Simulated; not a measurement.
How long does full CI take for HfH?

HfH has 2 atoms, and is taken here with a charge of +1 and with spin multiplicity 1. A run at the full CI/def2-TZVP level (46 basis functions) took 2.9 s, on 1 thread of an Arm Neoverse V1.

Neighbour distances: Hf–H 1.83 Å. Single points, run with an electronic-structure code. Settings: core potential.

Method    Basis                      Energy (hartree)  Correlation energy (hartree)  Wall time  Hardware                                            Notes
PBE       def2-TZVP (46 functions)   −48.22542         –                             12 s       1 thread, Arm Neoverse V1                           unrestricted
B97M-V    def2-TZVP (46 functions)   −48.21610         –                             60 s       1 thread, Arm Neoverse V1                           unrestricted
r²SCAN    def2-TZVP (46 functions)   −48.23066         –                             31 s       1 thread, Arm Neoverse V1                           unrestricted
HF        def2-TZVP (46 functions)   −47.72439         –                             0.69 s     1 thread, Arm Neoverse V1                           unrestricted
B3LYP     def2-TZVP (46 functions)   −48.23561         –                             4.3 s      1 thread, Arm Neoverse V1                           unrestricted
HSE06     def2-TZVP (46 functions)   −48.19573         –                             6.0 s      1 thread, Arm Neoverse V1                           unrestricted
ωB97M-V   def2-TZVP (46 functions)   −48.13193         –                             25 s       1 thread, Arm Neoverse V1                           unrestricted
B2PLYP    def2-TZVP (46 functions)   −48.04370         –                             6.0 s      1 thread, Arm Neoverse V1                           4 frozen orbitals; unrestricted
MP2       def2-SVPD (43 functions)   −47.75537         −0.03930                      1.1 s      1 thread, Arm Neoverse V1                           4 frozen orbitals; unrestricted
RPA@PBE   def2-TZVP (46 functions)   −47.84007         −0.12720                      16 s       1 thread, Arm Neoverse V1                           4 frozen orbitals; unrestricted
CCSD(T)   def2-TZVP (46 functions)   −47.78268         −0.05829                      6.0 s      1 thread, Arm Neoverse V1                           4 frozen orbitals; unrestricted
CCSD(T)   def2-TZVPP (70 functions)  −47.78954         −0.06349                      17 s       1 thread, AMD EPYC 7R13 (Zen 3)                     4 frozen orbitals; unrestricted; also forces
CCSD(T)   def2-TZVPP (70 functions)  −47.78987         −0.08595                      6.0 s      1 × NVIDIA H100 + 2 threads, AMD EPYC 7R13 (Zen 3)  4 frozen orbitals
CCSDT(Q)  def2-TZVP (46 functions)   −47.78342         −0.05903                      18 s       1 thread, Arm Neoverse V1                           4 frozen orbitals; unrestricted
full CI   def2-TZVP (46 functions)   −47.78420         –                             2.9 s      1 thread, Arm Neoverse V1                           4 frozen orbitals

No ratio to PBE/def2-TZVP is drawn for the higher levels, because of different hardware or settings or searches for a lower state. ⟨S²⟩ of the unrestricted determinant reaches 0.91, against 0.00 for a pure spin state. CCSDT(Q)/def2-TZVP lies 0.74 millihartree below CCSD(T)/def2-TZVP. The T1 diagnostic reaches 0.086, so coupled cluster is less dependable here than usual.

The full CI/def2-TZVP run was launched with:
    dft run in.yaml --threads 1 --pin off --events-out ev --progress --plain --max-ram 2393MiB

Times are wall-clock times, each measured once on a host shared with other jobs, which makes it rough. Other jobs may have used the GPU too. The program was a development build of December 2026, and later builds may differ in speed. Unless noted, its times include a search for a lower state from other starts. Results belong to these settings; their convergence is not shown here.
